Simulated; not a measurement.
# What HF and r²SCAN cost for C3H4AlGa

C3H4AlGa has 9 atoms, and is taken here as neutral and with spin multiplicity 1. A run at the r²SCAN-D4/def2-SVP level (112 basis functions) finished in 9.0 s, on 2 threads of an Intel Xeon at 2.5 GHz (Skylake/Cascade Lake). Every run below took under a minute.

Neighbour distances: Ga–Al 2.62 Å, Al–C 2.11 to 2.36 Å, C–C 1.28 to 1.37 Å, C–H 1.07 to 1.09 Å. No bond of normal length joins C3H3AlGa and H, which come within 2.09 Å. Single points, computed with an electronic-structure code. Hardware for each run: 2 threads of an Intel Xeon at 2.5 GHz (Skylake/Cascade Lake).
- r²SCAN-D4 (def2-SVP, 112 functions; no search from other starts): 9.0 s; energy −2283.38744 hartree
- HF (STO-3G, 46 functions): 17 s; energy −2254.15043 hartree

No ratio is drawn from the two times, since the runs differ in settings. A busy host probably lengthened the run of HF/STO-3G.

The r²SCAN-D4/def2-SVP run was launched with `dft run input.yaml --threads 2 --pin off --max-ram 4350MiB --events-out events.jsonl --progress --plain --runs-dir runs`.

Each time is the wall time of a single run on a host shared with other jobs, which makes it rough. The times of the program are those of a development build of December 2026. Unless noted, its times include a search for a lower state from other starts. The results hold for the settings shown, and need not be converged.
